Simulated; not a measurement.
# The cost of calculations on C3H10S2Si2

C3H10S2Si2 (SMILES CS[SiH]1C[SiH2]SC1) has 17 atoms, and is taken here as neutral and with spin multiplicity 1. A run at the CCSD(T)/def2-SVP level (164 basis functions) needed 36 s, on 4 threads of an Arm Neoverse V1. Every run below took under a minute.

Neighbour distances include: Si–S 2.16 to 2.17 Å, C–S 1.84 to 1.85 Å, Si–C 1.90 Å, Si–H 1.50 to 1.51 Å. Single points, run with an electronic-structure code. Each one ran with 4 threads of an Arm Neoverse V1.
- MP2 (def2-TZVPP, 401 functions; 23 frozen orbitals): 14 s; energy −1493.63114 hartree, correlation energy −1.11363 hartree
- CCSD(T) (def2-SVP, 164 functions; 23 frozen orbitals): 36 s; energy −1492.90156 hartree, correlation energy −0.99992 hartree

No cost ratio is given, since the runs differ in settings.

Another geometry was used too. Neighbour distances include: Si–S 2.14 to 2.15 Å, C–S 1.82 to 1.83 Å, Si–C 1.89 to 1.91 Å, Si–H 1.45 to 1.47 Å. Single point, run with an electronic-structure code. Settings: def2-SVP (164 functions); no search from other starts. r²SCAN-D4 took 2.7 s on 4 threads of an Arm Neoverse V1. Result: energy −1495.08451 hartree.

The CCSD(T)/def2-SVP run was launched with `dft run input.yaml --threads 4 --pin off --max-ram 7830MiB --events-out events.jsonl --progress --plain --runs-dir runs`.

Each time is the wall time of a single run on a shared host, where other jobs can slow it. The program was a development build of December 2026, and later builds may differ in speed. Unless noted, its times include a search for a lower state from other starts. Results belong to these settings; their convergence is not shown here.
